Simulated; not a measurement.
# How long does B3LYP take for Th2N2O?

The system is a crystal of composition Th2N2O. A run at the B3LYP level (5 atoms, 4×4×2 k mesh) took 7.7 s, on 8 threads of an Arm Neoverse V1. Every run below took under ten seconds.

Cell: 5 atoms, space group P-3m1, edges of 3.951, 3.951 and 5.988 Å, angles of 90°, 90° and 120°, 16.19 Å³ per atom. Single points with forces, stress and populations, run with an electronic-structure code. Settings: plane waves to 420 eV with PAW; a 4×4×2 k mesh; no spin polarisation. Hardware for each run: 8 threads of an Arm Neoverse V1.

| Method | Gap (eV) | Pressure (GPa) | Largest force (eV/Å) | Wall time | Notes |
| --- | --- | --- | --- | --- | --- |
| PBE | 2.43 | 0.0 | 0.015 | 0.66 s | also fields on a grid |
| B3LYP | 4.04 | 3.2 | 0.128 | 7.7 s | also DOS |

No cost ratio is given, since the runs differ in settings. The gap is 1.61 eV wider with B3LYP than with PBE.

The B3LYP run was launched with `dft run input.yaml --threads 8 --pin off --max-ram 12288MiB --backend cpu --events-out ev --progress --plain --runs-dir out`.

Times are wall-clock times, each measured once on a host shared with other jobs, which makes it rough. The program was a development build of December 2026, and later builds may differ in speed. Gaps are read on the k mesh, which can miss the band edges. Results belong to these settings; their convergence is not shown here.
